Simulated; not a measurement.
# Timings for C2H8BSeZn: HF and r²SCAN

C2H8BSeZn has 13 atoms, and is taken here with a charge of +1 and with spin multiplicity 1. A run at the r²SCAN-D4/def2-SVP level (145 basis functions) needed 7.2 s, on 2 threads of an Intel Xeon at 2.5 GHz (Skylake/Cascade Lake). Every run below took under ten seconds.

Neighbour distances include: C–Se 1.99 Å, B–Se 2.04 Å, Zn–B 2.09 Å, C–C 1.51 Å. Single points, run with an electronic-structure code. Hardware for each run: 2 threads of an Intel Xeon at 2.5 GHz (Skylake/Cascade Lake).

| Method | Basis | Energy (hartree) | Wall time | Notes |
| --- | --- | --- | --- | --- |
| r²SCAN-D4 | def2-SVP (145 functions) | −4285.83837 | 7.2 s | no search from other starts |
| HF | STO-3G (59 functions) | −4234.53612 | 6.3 s |  |

No cost ratio is given, since the runs differ in settings.

The r²SCAN-D4/def2-SVP run was launched with `dft run input.yaml --threads 2 --pin off --max-ram 4350MiB --events-out events.jsonl --progress --plain --runs-dir runs`.

Each time is the wall time of a single run on a host shared with other jobs, which makes it rough. The times of the program are those of a development build of December 2026. Unless noted, its times include a search for a lower state from other starts. The results hold for the settings shown, and need not be converged.
